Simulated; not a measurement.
Al4Sb5: results and run times by method

Al4Sb5 has 9 atoms, and is taken here with a charge of −1 and with spin multiplicity 1. A run at the MP2/def2-SVPD level (256 basis functions) finished in 26 s, on 4 threads of an Arm Neoverse V1, building on an earlier run. Every run below took under five minutes.

Neighbour distances: Sb–Sb 2.92 Å, Al–Sb 2.51 to 3.23 Å, Al–Al 2.77 to 2.88 Å. Single points, run with an electronic-structure code. Settings: no search from other starts. Each run used 4 threads of an Arm Neoverse V1.

Method      Basis                       Energy (hartree)  Correlation energy (hartree)  HOMO–LUMO gap (eV)  Wall time  Notes
PBE-D4      def2-TZVPD (452 functions)  −2170.91073       –                             1.38                19 s       core potential; started from an earlier run
r²SCAN-D4   def2-TZVPD (452 functions)  −2171.79402       –                             1.53                46 s       core potential; started from an earlier run
HF          STO-3G (171 functions)      −32212.99704      –                             7.27                12 s
B3LYP-D4    def2-TZVPD (452 functions)  −2171.89711       –                             2.27                56 s       core potential; started from an earlier run
PBE0-D4     def2-TZVPD (452 functions)  −2171.03383       –                             2.50                68 s       core potential; started from an earlier run; also forces
r²SCANh-D4  def2-TZVPD (452 functions)  −2171.72369       –                             1.95                77 s       core potential; started from an earlier run
MP2         def2-SVPD (256 functions)   −2164.81797       −0.90490                      –                   26 s       40 frozen orbitals; core potential; started from an earlier run

No ratio to PBE-D4/def2-TZVPD is drawn for the higher levels, because of different settings or a start from an earlier run. The highest filled level lies above zero in at least one run, where the extra charge is then held only by the finite basis.

The MP2/def2-SVPD run was launched with:
    dft run in.yaml --threads 4 --pin off --events-out ev --progress --plain --max-ram 6963MiB

Times are wall-clock times, each measured once on a host shared with other jobs, which makes it rough. The program was a development build of December 2026, and later builds may differ in speed. The results hold for the settings shown, and need not be converged.
